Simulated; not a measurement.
# The cost of calculations on HgIn2O4

The system is a crystal of composition HgIn2O4. A run at the r²SCAN level (14 atoms, 5×5×5 k mesh) finished in 36 s, on 1 thread of an Arm Neoverse V1. Every run below took under a minute.

Cell: 14 atoms, space group Fd-3m, edges of 6.576 Å, angles of 60°, 14.37 Å³ per atom. Single points with forces, stress, populations and field gradients, computed with an electronic-structure code. Settings: a 5×5×5 k mesh; no spin polarisation. Each run used 1 thread of an Arm Neoverse V1.

| Method | Basis | Gap (eV) | Pressure (GPa) | Largest force (eV/Å) | Wall time |
| --- | --- | --- | --- | --- | --- |
| PBE | PAW, 420 eV | 0.25 | 4.5 | 0.188 | 18 s |
| r²SCAN | PAW, 500 eV | 0.66 | −0.9 | 0.014 | 36 s |

No cost ratio is given, since the runs differ in settings.

The r²SCAN run was launched with `dft run input.yaml --threads 1 --pin off --max-ram 2560MiB --backend cpu --events-out ev --progress --plain --runs-dir out`.

Times are wall-clock times, each measured once on a shared host, where other jobs can slow it. The program was a development build of December 2026, and later builds may differ in speed. Gaps are read on the k mesh, which can miss the band edges. Results belong to these settings; their convergence is not shown here.
